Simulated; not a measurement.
# Ga6Al at 3 levels of theory: results, times and hardware

Ga6Al has 7 atoms, and is taken here with a charge of −1 and with spin multiplicity 3, which need not be its ground state. A run at the B2PLYP/def2-TZVP level (325 basis functions) needed 2.8 min, on 4 threads of an Intel Xeon Platinum 8259CL (Cascade Lake), building on an earlier run. Every run below took under five minutes.

Neighbour distances: Ga–Ga 2.52 to 2.84 Å, Ga–Al 2.53 to 2.82 Å. Single points, computed with an electronic-structure code. Settings: def2-TZVP (325 functions); unrestricted; no search from other starts. Hardware for each run: 4 threads of an Intel Xeon Platinum 8259CL (Cascade Lake).

| Method | Energy (hartree) | Wall time | Notes |
| --- | --- | --- | --- |
| PBE-D4 | −11789.92020 | 39 s | started from an earlier run |
| PBE0-D4 | −11790.13793 | 2.7 min |  |
| B2PLYP | −11789.44025 | 2.8 min | 59 frozen orbitals; started from an earlier run |

No ratio to PBE-D4 is drawn for PBE0-D4 or B2PLYP, because of different settings or a start from an earlier run. The highest filled level lies above zero in at least one run, where the extra charge is then held only by the finite basis.

The B2PLYP run was launched with `dft run in.yaml --threads 4 --pin off --events-out ev --progress --plain --max-ram 6963MiB`.

Times are wall-clock times, each measured once on a host shared with other jobs, which makes it rough. The program was a development build of December 2026, and later builds may differ in speed. The results hold for the settings shown, and need not be converged.
